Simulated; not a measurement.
# C3H5AlO: results and run times by method

C3H5AlO has 10 atoms, and is taken here with a charge of +1 and with spin multiplicity 2. A run at the MP2/pcseg-2 level (224 basis functions) took 38 s, on 2 threads of an Intel Xeon Platinum 8259CL (Cascade Lake). Every run below took under a minute.

Neighbour distances include: Al–C 1.97 to 2.05 Å, C–O 1.20 Å, C–C 1.54 to 1.55 Å, Al–H 1.60 Å. Single point, computed with an electronic-structure code. Settings: x2c-TZVPPall (236 functions); restricted open-shell. r²SCANh took 33 s on 2 threads of an Intel Xeon Platinum 8259CL (Cascade Lake). Result: energy −435.09965 hartree.

Another geometry was used too. Neighbour distances include: Al–C 2.06 to 2.14 Å, C–O 1.05 Å, C–C 1.37 to 1.57 Å, Al–H 1.44 Å. The geometry need not be a minimum. Single point, computed with an electronic-structure code. Settings: pcseg-2 (224 functions); unrestricted. MP2 (no frozen orbitals) took 38 s on 2 threads of an Intel Xeon Platinum 8259CL (Cascade Lake). Result: energy −433.81792 hartree, correlation energy −0.83532 hartree.

The MP2/pcseg-2 run was launched with `dft run in.yaml --threads 2 --pin off --events-out ev --progress --plain --max-ram 4352MiB`.

Each time is the wall time of a single run on a host shared with other jobs, which makes it rough. The program was a development build of December 2026, and later builds may differ in speed. Unless noted, its times include a search for a lower state from other starts. The results hold for the settings shown, and need not be converged.
